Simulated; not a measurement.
How long does r²SCAN take for Ga4As5?

Ga4As5 has 9 atoms, and is taken here with a charge of −1 and with spin multiplicity 5, which need not be its ground state. A run at the r²SCAN-D4/def2-SVP level (288 basis functions) needed 94 s, on 4 threads of an Intel Xeon at 2.5 GHz, building on an earlier run.

Neighbour distances: As–As 2.43 Å, Ga–As 2.34 to 2.96 Å, Ga–Ga 2.70 to 2.90 Å. Single points, computed with an electronic-structure code. Settings: def2-SVP (288 functions); unrestricted; no search from other starts; started from an earlier run. Hardware for each run: 4 threads of an Intel Xeon at 2.5 GHz.

Method     Energy (hartree)  Wall time
PBE-D4     −18873.93036      23 s
r²SCAN-D4  −18876.69355      94 s

No cost ratio is given, because of a start from an earlier run.

The r²SCAN-D4 run was launched with:
    dft run in.yaml --threads 4 --pin off --events-out ev --progress --plain --max-ram 6963MiB

Times are wall-clock times, each measured once on a host shared with other jobs, which makes it rough. The program was a development build of December 2026, and later builds may differ in speed. Results belong to these settings; their convergence is not shown here.
